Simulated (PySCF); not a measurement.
# C4H5FOSi at 5 levels of theory: results, times and hardware

C4H5FOSi (SMILES C#CC(=C)O[SiH2]F) has 12 atoms, and is taken here as neutral and with spin multiplicity 1. An NMR calculation at the PBE0/pcSseg-1 level (151 basis functions) took 15 s in PySCF, on 1 thread of an Arm Neoverse V1.

Neighbour distances include: Si–F 1.61 Å, Si–O 1.67 Å, C–O 1.35 Å, C–C 1.21 to 1.43 Å. NMR calculations, computed with PySCF 2.14.0 (with in-house routines). Settings: pcSseg-1 (151 functions); density fitting. Each run used 1 thread of an Arm Neoverse V1.

| Method | Mean C shielding (ppm) | Mean H shielding (ppm) | HOMO–LUMO gap (eV) | Wall time |
| --- | --- | --- | --- | --- |
| BP86 | 76.7 | 26.75 | 4.14 | 21 s |
| KT2 | 86.7 | 26.68 | 4.17 | 22 s |
| B97-2 | 81.7 | 26.96 | 5.86 | 14 s |
| PBE0 | 79.6 | 26.78 | 6.15 | 15 s |
| mPW1PW91 | 78.9 | 26.85 | 6.16 | 14 s |

With matching settings and hardware, PBE0 took about 0.68 times as long as BP86. A ratio under one can come from fewer iterations or a quieter host.

Each time is the wall time of a single run on a host shared with other jobs, which makes it rough. Results belong to these settings; their convergence is not shown here.
